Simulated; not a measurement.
# C2HOSn at 2 levels of theory: results, times and hardware

C2HOSn (SMILES O=[C+][CH]=[Sn]) has 5 atoms, and is taken here with a charge of +1 and with spin multiplicity 3, which need not be its ground state. A run at the PBE0/def2-TZVPD level (179 basis functions) took 75 s, on 1 thread of an Intel Xeon at 2.5 GHz (Skylake/Cascade Lake). Every run below took under five minutes.

Neighbour distances: Sn–C 2.09 Å, C–O 1.14 Å, C–C 1.34 Å, C–H 1.10 Å. Single point, run with an electronic-structure code. Settings: def2-TZVPD (179 functions); unrestricted; core potential. PBE0 took 75 s on 1 thread of an Intel Xeon at 2.5 GHz (Skylake/Cascade Lake). Result: energy −365.84904 hartree.

Another geometry was used too. Neighbour distances: Sn–C 2.19 Å, C–O 1.14 Å, C–C 1.33 Å, C–H 1.11 Å. Single point, run with an electronic-structure code. Settings: def2-SVP (73 functions); unrestricted; no search from other starts; core potential. r²SCAN-D4 took 6.3 s on 1 thread of an Intel Xeon at 2.5 GHz (Skylake/Cascade Lake). Result: energy −365.84055 hartree.

The PBE0/def2-TZVPD run was launched with `dft run input.yaml --threads 1 --pin off --max-ram 2610MiB --events-out events.jsonl --progress --plain --runs-dir runs`.

Each time is the wall time of a single run on a host shared with other jobs, which makes it rough. The program was a development build of December 2026, and later builds may differ in speed. Unless noted, its times include a search for a lower state from other starts. The results hold for the settings shown, and need not be converged.
